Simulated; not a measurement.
# The cost of calculations on Y2Zn46O48

The system is a supercell of composition Y2Zn46O48. A run at the r²SCAN level (96 atoms, 1×1×1 shifted k mesh) finished in 7.2 s, on one NVIDIA H100 GPU and 4 threads of an AMD EPYC 7R13 (Zen 3). Every run below took under a minute.

Cell: 96 atoms, edges of 9.690, 11.189 and 10.429 Å, angles of 90°, 11.78 Å³ per atom. Single point with forces, populations and analysis of states, run with an electronic-structure code. Settings: plane waves to 500 eV with PAW; a 1×1×1 shifted k mesh; no spin polarisation; symmetry off. r²SCAN took 7.2 s on one NVIDIA H100 GPU and 4 threads of an AMD EPYC 7R13 (Zen 3). Result: gap 1.11 eV, largest force 0.107 eV/Å.

Starting cell: 96 atoms, edges of 9.690, 11.189 and 10.429 Å, angles of 90°, 11.78 Å³ per atom. Its atoms' positions may differ from those above. Relaxation of the atoms, computed with an electronic-structure code. Further output: populations. Settings: plane waves to 420 eV with PAW; a 1×1×1 shifted k mesh; no spin polarisation; symmetry off. PBEsol took 10 s on one NVIDIA H100 GPU and 4 threads of an AMD EPYC 7R13 (Zen 3). Result: gap 1.07 eV.

The r²SCAN run was launched with `dft run in.yaml --threads 4 --pin off --max-ram 42750MiB --runs-dir r --events-out ev --progress --plain --backend cuda --devices 0, --max-vram 37GiB`.

Each time is the wall time of a single run on a shared host, where other jobs can slow it. Other jobs may have used the GPU too. The program was a development build of December 2026, and later builds may differ in speed. Gaps lie between the cell's highest filled and lowest empty level on the k mesh. Results belong to these settings; their convergence is not shown here.
